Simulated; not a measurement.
# Timings for CH2BClF: PBE, CCSD(T) and more

CH2BClF has 6 atoms, and is taken here with a charge of −1 and with spin multiplicity 1. A run at the CCSD(T)/def2-TZVPPD level (199 basis functions) finished in 68 s, on 2 threads of an Intel Xeon Platinum 8259CL (Cascade Lake). Every run below took under five minutes.

Neighbour distances: C–Cl 1.77 Å, B–C 1.45 Å, F–H 0.97 Å, C–H 1.09 Å. No bond of normal length joins HF and CHBCl, which come within 1.86 Å. Single points, computed with an electronic-structure code. Settings: def2-TZVPPD (199 functions). Each run used 2 threads of an Intel Xeon Platinum 8259CL (Cascade Lake).

| Method | Energy (hartree) | Correlation energy (hartree) | HOMO–LUMO gap (eV) | Wall time | Notes |
| --- | --- | --- | --- | --- | --- |
| PBE-D4 | −623.85704 | – | – | 2.7 s |  |
| r²SCAN-D4 | −624.10960 | – | – | 4.2 s |  |
| B3LYP-D4 | −624.25887 | – | – | 3.5 s |  |
| PBE0-D4 | −623.89585 | – | 3.92 | 3.0 s |  |
| ωB97M-V | −624.15089 | – | – | 9.5 s |  |
| CCSD(T) | −623.43925 | −0.79166 | – | 68 s | 8 frozen orbitals |

With matching settings and hardware, r²SCAN-D4 took about 1.6 times as long as PBE-D4, ωB97M-V about 3.6 times and CCSD(T) about 25 times.

The CCSD(T) run was launched with `dft run in.yaml --threads 2 --pin off --events-out ev --progress --plain --max-ram 4352MiB`.

Each time is the wall time of a single run on a host shared with other jobs, which makes it rough. The program was a development build of December 2026, and later builds may differ in speed. Unless noted, its times include a search for a lower state from other starts. The results hold for the settings shown, and need not be converged.
